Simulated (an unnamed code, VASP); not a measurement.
PbBrF at 5 levels of theory: results, times and hardware

The system is a slab of composition PbBrF. A run at the HSE06 level (3 atoms, 6×6×1 k mesh) finished in 2.9 min in the unnamed code, on 4 threads of an Arm Neoverse V2.

Cell: 3 atoms, edges of 4.137, 4.137 and 29.338 Å, angles of 90°, 90° and 120°. Single points with forces, stress and bands on a path, computed with the unnamed code. Settings: no spin polarisation. Each run used 4 threads of an Arm Neoverse V2.

Method  Basis        k mesh   Gap (eV)  Largest force (eV/Å)  Wall time  Notes
PBE     PAW, 420 eV  12×12×1  3.44      0.164                 6.5 s      also fields on a grid
r²SCAN  PAW, 500 eV  12×12×1  3.89      0.003                 13 s       also fields on a grid
HSE06   PAW, 420 eV  6×6×1    4.43      0.081                 2.9 min    also fields on a grid
PBE0    PAW, 420 eV  6×6×1    5.14      0.081                 2.9 min

No ratio to PBE is drawn for r²SCAN, HSE06 or PBE0, since the runs differ in settings.

The cell is the same as above. Single points with forces and stress, run with VASP 6.6.1. Settings: no spin polarisation.

Method  Basis                      k mesh   Gap (eV)  Largest force (eV/Å)  Hardware
PBE     PAW (Br, F, Pb_d), 520 eV  12×12×1  3.44      0.167                 1 MPI rank, AMD EPYC (Zen 5)
r²SCAN  PAW (Br, F, Pb_d), 580 eV  12×12×1  3.89      0.014                 1 MPI rank, AMD EPYC (Zen 5)
HSE06   PAW (Br, F, Pb_d), 520 eV  6×6×1    4.43      0.073                 1 MPI rank, Intel Xeon Platinum 8259CL (Cascade Lake)

The starting cell is the same as above. Relaxation of the atoms and part of the cell, computed with the unnamed code. Settings: plane waves to 420 eV with PAW; a 6×6×1 k mesh; no spin polarisation. HSE06 took 8.2 min on 4 threads of an Arm Neoverse V2. Result: gap 4.42 eV.

Another structure of this composition, at the start: 3 atoms, edges of 4.165, 4.165 and 29.338 Å, angles of 90°, 90° and 120°. Relaxations of the atoms and part of the cell, run with the unnamed code. Settings: a 6×6×1 k mesh; no spin polarisation. Each one ran with 4 threads of an Arm Neoverse V2.

Method  Basis        Gap (eV)  Wall time
LDA     PAW, 420 eV  3.34      9.8 s
r²SCAN  PAW, 500 eV  3.89      20 s

No cost ratio is given, since the runs differ in settings.

The HSE06 (unnamed code, single point) run was launched with:
    dft run input.yaml --threads 4 --pin off --max-ram 5529MiB --backend cpu --events-out ev --progress --plain --runs-dir out

Times are wall-clock times, each measured once on a shared host, where other jobs can slow it. The times of the unnamed code are those of a development build of December 2026. Gaps lie between the cell's highest filled and lowest empty level on the k mesh. Results belong to these settings; their convergence is not shown here.
